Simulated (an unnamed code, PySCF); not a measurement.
# Timings for CH3O: PBE, CCSD(T) and more

CH3O has 5 atoms, and is taken here with a charge of −1 and with spin multiplicity 1. A run at the CCSD(T)/def2-TZVPPD level (128 basis functions) finished in 7.0 s in the unnamed code, on 2 threads of an Arm Neoverse V1.

Neighbour distances: C–O 1.35 Å, O–H 0.96 Å, C–H 1.09 Å. Single points, computed with PySCF 2.14.0 (with in-house routines).

| Method | Basis | Energy (hartree) | Correlation energy (hartree) | HOMO–LUMO gap (eV) | Notes |
| --- | --- | --- | --- | --- | --- |
| PBE-D3(BJ) | ma-def2-TZVP (88 functions) | −114.94651 | – | 0.11 | density fitting |
| r²SCAN-D3(BJ) | ma-def2-TZVP (88 functions) | −115.00921 | – | 0.57 | density fitting |
| HF | jun-cc-pV(T+d)Z (120 functions) | −114.37559 | – | 4.73 | density fitting |
| PBE0-D3(BJ) | def2-TZVPP (104 functions) | −114.91736 | – | 2.43 | density fitting |
| MP2 | jun-cc-pV(T+d)Z (120 functions) | −114.82673 | −0.45119 | – | 2 frozen orbitals |
| CCSD(T) | jun-cc-pV(T+d)Z (120 functions) | −114.85592 | −0.48038 | – | 2 frozen orbitals |

No ratio to PBE-D3(BJ)/ma-def2-TZVP is drawn for the higher levels, since the runs differ in hardware or settings. The highest filled level lies above zero in at least one run, where the extra charge is then held only by the finite basis. MP2/jun-cc-pV(T+d)Z gives 94 % of the correlation energy of CCSD(T)/jun-cc-pV(T+d)Z.

Another geometry was used too. Neighbour distances: C–O 1.50 Å, O–H 0.95 Å, C–H 1.11 Å. Single points, computed with the unnamed code. Settings: def2-TZVPPD (128 functions). Each one ran with 2 threads of an Arm Neoverse V1.

| Method | Energy (hartree) | Correlation energy (hartree) | Wall time | Notes |
| --- | --- | --- | --- | --- |
| PBE-D4 | −114.96643 | – | 1.1 s |  |
| r²SCAN-D4 | −115.03114 | – | 1.9 s |  |
| B3LYP-D4 | −115.10878 | – | 1.0 s |  |
| CCSD(T) | −114.88261 | −0.47697 | 7.0 s | 2 frozen orbitals |

With matching settings and hardware, r²SCAN-D4 took about 1.8 times as long as PBE-D4, B3LYP-D4 about as long and CCSD(T) about 6.7 times.

The CCSD(T)/def2-TZVPPD run was launched with `dft run in.yaml --threads 2 --pin off --events-out ev --progress --plain --max-ram 4352MiB`.

Each time is the wall time of a single run on a shared host, where other jobs can slow it. The times of the unnamed code are those of a development build of December 2026. Unless noted, its times include a search for a lower state from other starts. The results hold for the settings shown, and need not be converged.
